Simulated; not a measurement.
CH6OSiSn at 8 levels of theory: results, times and hardware

CH6OSiSn (SMILES O[SiH]1[CH2][SnH2]1) has 10 atoms, and is taken here as neutral and with spin multiplicity 1. A run at the CCSD(T)/def2-TZVPP level (238 basis functions) took 2.6 min, on 4 threads of an Arm Neoverse V1. Every run below took under five minutes.

Neighbour distances include: Sn–Si 2.48 Å, Sn–C 2.27 Å, Si–O 1.64 Å, Si–C 1.83 Å. Single points, computed with an electronic-structure code. Settings: core potential. Each one ran with 4 threads of an Arm Neoverse V1.

Method     Basis                       Energy (hartree)  Correlation energy (hartree)  HOMO–LUMO gap (eV)  Dipole (D)  Wall time  Notes
PBE-D4     def2-TZVPP (238 functions)  −620.50254        –                             3.62                1.36        2.5 s      also forces
r²SCAN-D4  def2-TZVPP (238 functions)  −620.78295        –                             4.02                1.40        4.8 s      also forces
PBE0-D4    def2-TZVPP (238 functions)  −620.54639        –                             5.32                –           2.9 s
ωB97M-V    def2-TZVPP (238 functions)  −620.66407        –                             8.94                1.54        11 s       also forces
ωB97X-V    def2-TZVPP (238 functions)  −620.68257        –                             9.28                –           8.0 s
B2PLYP     def2-TZVPP (238 functions)  −620.36617        –                             –                   –           5.5 s      11 frozen orbitals
MP2        def2-QZVPP (446 functions)  −619.69136        −1.12179                      –                   –           21 s       11 frozen orbitals
CCSD(T)    def2-TZVPP (238 functions)  −619.48070        −0.92746                      –                   –           2.6 min    11 frozen orbitals

At the same numerical settings on the same kind of machine, r²SCAN-D4/def2-TZVPP took about 1.9 times as long as PBE-D4/def2-TZVPP, and ωB97M-V/def2-TZVPP about 4.5 times. No ratio to PBE-D4/def2-TZVPP is drawn for the other higher levels, since the runs differ in settings.

The CCSD(T)/def2-TZVPP run was launched with:
    dft run in.yaml --threads 4 --pin off --events-out ev --progress --plain --max-ram 10444MiB

Each time is the wall time of a single run on a shared host, where other jobs can slow it. The program was a development build of December 2026, and later builds may differ in speed. Unless noted, its times include a search for a lower state from other starts. The results hold for the settings shown, and need not be converged.
